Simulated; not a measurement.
# The cost of calculations on C6H6O2

C6H6O2 has 14 atoms, and is taken here with a charge of +1 and with spin multiplicity 2. A run at the CCSD(T)/def2-TZVPP level (332 basis functions) took 1.7 min, on one NVIDIA H100 GPU and 2 threads of an AMD EPYC 7R13 (Zen 3).

Neighbour distances: C–O 1.35 to 1.36 Å, C–C 1.38 to 1.39 Å, O–H 0.96 Å, C–H 1.08 to 1.09 Å. Single points, run with an electronic-structure code. Settings: unrestricted. Each one ran with one NVIDIA H100 GPU and 2 threads of an AMD EPYC 7R13 (Zen 3).

| Method | Basis | Energy (hartree) | Correlation energy (hartree) | Wall time | Notes |
| --- | --- | --- | --- | --- | --- |
| PBE-D4 | def2-TZVPP (332 functions) | −382.11385 | – | 5.5 s |  |
| r²SCAN-D4 | def2-TZVPP (332 functions) | −382.35219 | – | 6.5 s |  |
| B3LYP-D4 | def2-TZVPP (332 functions) | −382.57213 | – | 7.5 s |  |
| PBE0-D4 | def2-TZVPP (332 functions) | −382.12400 | – | 7.5 s |  |
| ωB97M-V | def2-TZVPP (332 functions) | −382.41192 | – | 20 s |  |
| B2PLYP | def2-TZVPP (332 functions) | −382.24486 | – | 13 s | 8 frozen orbitals |
| MP2 | def2-QZVPP (636 functions) | −381.77464 | −1.44480 | 21 s | 8 frozen orbitals |
| CCSD(T) | def2-TZVPP (332 functions) | −381.76998 | −1.45641 | 1.7 min | 8 frozen orbitals |

No ratio to PBE-D4/def2-TZVPP is drawn for the higher levels, because of different settings or searches for a lower state. ⟨S²⟩ of the unrestricted determinant reaches 0.92, against 0.75 for a pure spin state.

The CCSD(T)/def2-TZVPP run was launched with `dft run in.yaml --threads 2 --pin off --events-out ev --progress --plain --max-ram 32768MiB --backend cuda --devices 0, --max-vram 18GiB`.

Each time is the wall time of a single run on a shared host, where other jobs can slow it. Other jobs may have used the GPU too. The times of the program are those of a development build of December 2026. Unless noted, its times include a search for a lower state from other starts. The results hold for the settings shown, and need not be converged.
